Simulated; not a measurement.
# C3H4Ga: results and run times by method

C3H4Ga (SMILES C[C]1=[CH][Ga]1) has 8 atoms, and is taken here as neutral and with spin multiplicity 2. A run at the r²SCAN-D4/def2-SVP level (94 basis functions) finished in 5.7 s, on 2 threads of an Intel Xeon at 2.5 GHz (Skylake/Cascade Lake). Every run below took under a minute.

Neighbour distances: Ga–C 2.22 to 2.28 Å, C–C 1.29 to 1.49 Å, C–H 1.08 to 1.09 Å. Single points, computed with an electronic-structure code. Settings: unrestricted. Each one ran with 2 threads of an Intel Xeon at 2.5 GHz (Skylake/Cascade Lake).
- r²SCAN-D4 (def2-SVP, 94 functions; no search from other starts): 5.7 s; energy −2041.06453 hartree
- HF (STO-3G, 37 functions): 11 s; energy −2015.41132 hartree

No cost ratio is given, since the runs differ in settings. ⟨S²⟩ of the unrestricted determinant reaches 1.04, against 0.75 for a pure spin state.

The r²SCAN-D4/def2-SVP run was launched with `dft run input.yaml --threads 2 --pin off --max-ram 4350MiB --events-out events.jsonl --progress --plain --runs-dir runs`.

Times are wall-clock times, each measured once on a host shared with other jobs, which makes it rough. The program was a development build of December 2026, and later builds may differ in speed. Unless noted, its times include a search for a lower state from other starts. The results hold for the settings shown, and need not be converged.
